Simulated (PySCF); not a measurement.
# C6H11NO: results and run times by method

C6H11NO (SMILES C=CC(=O)NC(C)C) has 19 atoms, and is taken here as neutral and with spin multiplicity 1. An NMR calculation at the PBE0/pcSseg-1 level (191 basis functions) finished in 23 s in PySCF, on 1 thread of an Arm Neoverse V2. Every run below took under a minute.

Neighbour distances include: C–O 1.22 Å, C–N 1.36 to 1.45 Å, C–C 1.32 to 1.53 Å, N–H 1.01 Å. NMR calculations with field gradients, computed with PySCF 2.14.0 (with in-house routines). Settings: density fitting. Each run used 1 thread of an Arm Neoverse V2.
- OPBE (pcSseg-0, 94 functions; also a triplet excitation): 14 s; mean C shielding 106.8 ppm, mean H shielding 30.05 ppm, HOMO–LUMO gap 3.93 eV
- PBE0 (pcSseg-1, 191 functions): 23 s; mean C shielding 98.4 ppm, mean H shielding 28.57 ppm, HOMO–LUMO gap 6.39 eV

No cost ratio is given, since the runs differ in settings.

Times are wall-clock times, each measured once on a host shared with other jobs, which makes it rough. The results hold for the settings shown, and need not be converged.
